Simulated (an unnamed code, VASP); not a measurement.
# ZrMo17S35 at 3 levels of theory: results, times and hardware

The system is a supercell of composition ZrMo17S35. A run at the PBE0 level (53 atoms, 1×1×1 k mesh) finished in 9.0 min in VASP, on one NVIDIA H100 GPU and 4 MPI ranks on an AMD EPYC 7R13 (Zen 3).

Cell: 53 atoms, edges of 9.367, 9.367 and 12.083 Å, angles of 90°, 90° and 120°, 17.32 Å³ per atom. Single points with forces and stress, computed with VASP 6.6.1. Settings: plane waves to 400 eV with PAW (Mo_sv, S, Zr_sv); a 1×1×1 k mesh; no spin polarisation.

| Method | Gap (eV) | Pressure (GPa) | Largest force (eV/Å) | Wall time | Hardware | Notes |
| --- | --- | --- | --- | --- | --- | --- |
| PBE | – | 7.5 | 0.019 | 5.1 min | 1 MPI rank, AMD EPYC (Zen 5) | also fields on a grid |
| PBE0 | 1.38 | 2.2 | 0.595 | 9.0 min | 1 × NVIDIA H100 + 4 MPI ranks, AMD EPYC 7R13 (Zen 3) | PRECFOCK = Fast |

No ratio is drawn from the two times, since the runs differ in hardware and settings. The time of PBE0 includes a first step with PBE, which took 2.5 min.

Cell: 53 atoms, edges of 9.367, 9.367 and 12.083 Å, angles of 90°, 90° and 120°, 17.32 Å³ per atom. Its atoms' positions may differ from those above. Single points with forces, run with the unnamed code. Settings: no spin polarisation. Each one ran with one NVIDIA H100 GPU and 2 threads of an AMD EPYC 7R13 (Zen 3).

| Method | Basis | k mesh | Gap (eV) | Largest force (eV/Å) |
| --- | --- | --- | --- | --- |
| PBE | PAW (an earlier set), 420 eV | 2×2×2 shifted | 0.07 | 0.422 |
| r²SCAN | PAW (an earlier set), 500 eV | 1×1×1 shifted | 0.21 | 0.224 |

Each step of the PBE0 run was launched with `mpirun -np 4 vasp_gam > vasp.out`.

Each time is the wall time of a single run on a shared host, where other jobs can slow it. Other jobs may have used the GPU too. Gaps lie between the cell's highest filled and lowest empty level on the k mesh. The 1×1×1 mesh is coarse, and a denser one would cost more. The results hold for the settings shown, and need not be converged.
